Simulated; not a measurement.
# Timings for CHNTe: HF and r²SCAN

CHNTe (SMILES [C-]1=[NH+][Te]1) has 4 atoms, and is taken here as neutral and with spin multiplicity 1. A run at the r²SCAN-D4/def2-SVP level (59 basis functions) needed 0.91 s, on 2 threads of an Arm Neoverse V1.

Neighbour distances: N–Te 2.16 Å, C–Te 2.22 Å, C–N 1.23 Å, N–H 1.00 Å. Single points, computed with an electronic-structure code. Hardware for each run: 2 threads of an Arm Neoverse V1.

| Method | Basis | Energy (hartree) | Wall time | Notes |
| --- | --- | --- | --- | --- |
| r²SCAN-D4 | def2-SVP (59 functions) | −361.33916 | 0.91 s | no search from other starts; core potential |
| HF | STO-3G (38 functions) | −6638.71615 | 0.20 s |  |

No ratio is drawn from the two times, since the runs differ in settings.

The r²SCAN-D4/def2-SVP run was launched with `dft run input.yaml --threads 2 --pin off --max-ram 4350MiB --events-out events.jsonl --progress --plain --runs-dir runs`.

Each time is the wall time of a single run on a shared host, where other jobs can slow it. The program was a development build of December 2026, and later builds may differ in speed. Unless noted, its times include a search for a lower state from other starts. The results hold for the settings shown, and need not be converged.
